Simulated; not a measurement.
C5H9FO: results and run times by method

C5H9FO (SMILES CC1OCCC1F) has 16 atoms, and is taken here as neutral and with spin multiplicity 1. A run at the CCSD(T)/def2-SVP level (143 basis functions) finished in 35 s, on 4 threads of an Arm Neoverse V1.

Neighbour distances: C–F 1.39 Å, C–O 1.42 to 1.43 Å, C–C 1.51 to 1.53 Å, C–H 1.10 to 1.11 Å. Single points, run with an electronic-structure code. Each run used 4 threads of an Arm Neoverse V1.

Method   Basis                       Energy (hartree)  Correlation energy (hartree)  Wall time  Notes
MP2      def2-TZVPP (343 functions)  −370.34869        −1.33066                      9.3 s      7 frozen orbitals
CCSD(T)  def2-SVP (143 functions)    −369.74607        −1.15610                      35 s       7 frozen orbitals

No cost ratio is given, since the runs differ in settings.

Another geometry was used too. Neighbour distances: C–F 1.37 Å, C–O 1.42 Å, C–C 1.53 to 1.54 Å, C–H 1.09 to 1.10 Å. Single point, computed with an electronic-structure code. Settings: def2-SVP (143 functions); no search from other starts. r²SCAN-D4 took 1.9 s on 4 threads of an Arm Neoverse V1. Result: energy −370.52425 hartree.

The CCSD(T)/def2-SVP run was launched with:
    dft run input.yaml --threads 4 --pin off --max-ram 7830MiB --events-out events.jsonl --progress --plain --runs-dir runs

Each time is the wall time of a single run on a shared host, where other jobs can slow it. The program was a development build of December 2026, and later builds may differ in speed. Unless noted, its times include a search for a lower state from other starts. The results hold for the settings shown, and need not be converged.
